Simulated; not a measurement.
# Timings for CH4Al2S: PBE, CCSD(T) and more

CH4Al2S has 8 atoms, and is taken here as neutral and with spin multiplicity 1. A run at the CCSD(T)/def2-TZVPP level (213 basis functions) took 51 s, on 2 threads of an Intel Xeon Platinum 8259CL (Cascade Lake).

Neighbour distances include: Al–S 2.48 Å, Al–Al 2.56 Å, C–S 1.64 Å, Al–C 2.01 Å. Single points, computed with an electronic-structure code. Settings: def2-TZVPP (213 functions). Each one ran with 2 threads of an Intel Xeon Platinum 8259CL (Cascade Lake).
- PBE-D4: 3.6 s; energy −923.06309 hartree
- r²SCAN-D4: 6.0 s; energy −923.44862 hartree
- B3LYP-D4: 4.2 s; energy −923.63263 hartree
- PBE0-D4: 4.6 s; energy −923.14170 hartree, HOMO–LUMO gap 2.97 eV
- ωB97M-V: 13 s; energy −923.47329 hartree
- CCSD(T) (16 frozen orbitals): 51 s; energy −922.11846 hartree, correlation energy −0.56413 hartree

At the same numerical settings on the same kind of machine, r²SCAN-D4 took about 1.7 times as long as PBE-D4, ωB97M-V about 3.5 times and CCSD(T) about 14 times.

The CCSD(T) run was launched with `dft run in.yaml --threads 2 --pin off --events-out ev --progress --plain --max-ram 4352MiB`.

Each time is the wall time of a single run on a host shared with other jobs, which makes it rough. The program was a development build of December 2026, and later builds may differ in speed. Unless noted, its times include a search for a lower state from other starts. Results belong to these settings; their convergence is not shown here.
